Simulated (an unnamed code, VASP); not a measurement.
# TlI at 10 levels of theory: results, times and hardware

The system is a crystal of composition TlI. A run at the G₀W₀@PBE level (2 atoms, 4×4×4 k mesh) finished in 90 s in the unnamed code, on one NVIDIA H100 GPU and 2 threads of an AMD EPYC 7R13 (Zen 3).

Cell: 2 atoms, space group F-43m, edges of 5.577 Å, angles of 60°, 61.32 Å³ per atom. Single points, computed with the unnamed code. Settings: no spin polarisation.

| Method | Basis | k mesh | Gap (eV) | Pressure (GPa) | Wall time | Hardware | Notes |
| --- | --- | --- | --- | --- | --- | --- | --- |
| PBE | PAW, 420 eV | 4×4×4 | 2.63 | 0.2 | 1.7 s | 4 threads, Arm Neoverse N1 | also forces, stress and fields on a grid |
| PBEsol | PAW, 420 eV | 4×4×4 | 2.60 | −0.6 | 1.2 s | 4 threads, Arm Neoverse N1 | also forces and stress |
| r²SCAN | PAW, 500 eV | 6×6×6 | 2.99 | 0.0 | 10 s | 2 threads, Arm Neoverse N1 | also forces, stress and bands on a path |
| HF | PAW, 420 eV | 4×4×4 | 7.99 | 2.2 | 2.1 min | 2 threads, Arm Neoverse N1 | also forces, stress and bands on a path |
| HSE06 | PAW, 420 eV | 4×4×4 | 3.32 | 0.2 | 26 s | 4 threads, Arm Neoverse N1 | also forces and stress |
| PBE0 | PAW, 420 eV | 4×4×4 | 4.00 | 0.2 | 1.9 min | 2 threads, Arm Neoverse N1 | also forces, stress and bands on a path |
| G₀W₀@HSE06 | PAW, 420 eV | 4×4×4 | 4.47 | – | 57 s | 1 × NVIDIA H100 + 2 threads, AMD EPYC 7R13 (Zen 3) | 672 empty bands; screening to 180 eV; contour deformation |
| G₀W₀@PBE | PAW, 420 eV | 4×4×4 | 4.13 | – | 90 s | 1 × NVIDIA H100 + 2 threads, AMD EPYC 7R13 (Zen 3) | 1304 empty bands; screening to 260 eV; contour deformation |
| G₀W₀@PBE0 | PAW, 420 eV | 4×4×4 | 4.71 | – | 89 s | 1 × NVIDIA H100 + 2 threads, AMD EPYC 7R13 (Zen 3) | 672 empty bands; screening to 180 eV; contour deformation |

At the same numerical settings on the same kind of machine, HSE06 took about 22 times as long as PBEsol. No ratio to PBEsol is drawn for the other higher levels, since the runs differ in hardware and settings. From PBE to HSE06 the gap goes from 2.63 to 3.32 eV. The 4.47 eV of G₀W₀@HSE06 is a quasiparticle gap; its starting point has 3.32 eV.

Starting cell: 2 atoms, space group F-43m, edges of 5.612 Å, angles of 60°, 62.49 Å³ per atom. Relaxations of cell and atoms, computed with VASP 6.6.1. Settings: a 6×6×6 k mesh; no spin polarisation. Each one ran with 1 MPI rank on an Intel Xeon Platinum 8375C (Ice Lake).

| Method | Basis | Relaxed volume (Å³/atom) | Gap (eV) |
| --- | --- | --- | --- |
| LDA | PAW (I, Tl_d), 500 eV | 54.20 | 2.21 |
| r²SCAN | PAW (I, Tl_d), 550 eV | 61.23 | 2.99 |

Starting cell: 2 atoms, space group F-43m, edges of 5.577 Å, angles of 60°, 61.32 Å³ per atom. Relaxation of cell and atoms, computed with VASP 6.6.1. Settings: plane waves to 500 eV with PAW (I, Tl_d); a 4×4×4 k mesh; no spin polarisation. HSE06 result: relaxed volume 62.49 Å³/atom, gap 3.36 eV.

Each step of the HSE06 (VASP) run was launched with `mpirun -np 1 vasp_std > vasp.out`.

Times are wall-clock times, each measured once on a shared host, where other jobs can slow it. Other jobs may have used the GPU too. The unnamed code was a development build of December 2026, and later builds may differ in speed. Gaps are read on the k mesh, which can miss the band edges. The results hold for the settings shown, and need not be converged.
